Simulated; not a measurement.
# The cost of calculations on In32CAs31

The system is a supercell of composition In32CAs31. A run at the HSE06 level (64 atoms, 1×1×1 shifted k mesh) finished in 3.6 min, on one NVIDIA GB300 GPU and 8 threads of an Arm Neoverse V2.

Cell: 64 atoms, edges of 12.175 Å, angles of 90°, 28.20 Å³ per atom. Single point with forces, populations and analysis of states, run with an electronic-structure code. Settings: plane waves to 420 eV with PAW; a 1×1×1 shifted k mesh; spin-polarised; symmetry off. HSE06 took 3.6 min on one NVIDIA GB300 GPU and 8 threads of an Arm Neoverse V2. Result: largest force 0.092 eV/Å.

At one k point in this cell, the results of HSE06 may be off.

Starting cell: 64 atoms, edges of 12.175 Å, angles of 90°, 28.20 Å³ per atom. Its atoms' positions may differ from those above. Relaxation of the atoms, computed with an electronic-structure code. Further output: populations. Settings: plane waves to 420 eV with PAW; a 1×1×1 shifted k mesh; spin-polarised; symmetry off. PBEsol took 25 s on one NVIDIA GB300 GPU and 8 threads of an Arm Neoverse V2. Result: no gap, net moment 0.26 μB.

The HSE06 run was launched with `dft run in.yaml --threads 8 --pin off --max-ram 118750MiB --runs-dir r --events-out ev --progress --plain --backend cuda --devices 0,`.

Times are wall-clock times, each measured once on a shared host, where other jobs can slow it. Other jobs may have used the GPU too. The program was a development build of December 2026, and later builds may differ in speed. With spin, its times can include a search for a lower state. The 1×1×1 mesh is coarse, and a denser one would cost more. Results belong to these settings; their convergence is not shown here.
